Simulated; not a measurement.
# LaIrAs at 3 levels of theory: results, times and hardware

The system is a crystal of composition LaIrAs. A relaxation of cell and atoms at the r²SCAN level (6 atoms, 10×10×10 k mesh) needed 2.1 min, on 8 threads of an Arm Neoverse V2.

Starting cell: 6 atoms, space group I4_1md, edges of 8.078 Å, angles of 149.6°, 149.6° and 43.5°, 22.38 Å³ per atom. Relaxations of cell and atoms, computed with an electronic-structure code. Settings: a 10×10×10 k mesh; no spin polarisation. Each one ran with 8 threads of an Arm Neoverse V2.
- PBE (plane waves to 420 eV with PAW): 38 s; relaxed volume 22.39 Å³/atom, no gap
- PBEsol (plane waves to 420 eV with PAW): 50 s; relaxed volume 21.55 Å³/atom, no gap
- r²SCAN (plane waves to 500 eV with PAW; also fields on a grid): 2.1 min; relaxed volume 22.15 Å³/atom, no gap

No ratio to PBE is drawn for r²SCAN, since the runs differ in settings.

The r²SCAN run was launched with `dft run input.yaml --threads 8 --pin off --max-ram 14336MiB --backend cpu --events-out ev --progress --plain --runs-dir out`.

Each time is the wall time of a single run on a host shared with other jobs, which makes it rough. The program was a development build of December 2026, and later builds may differ in speed. The results hold for the settings shown, and need not be converged.
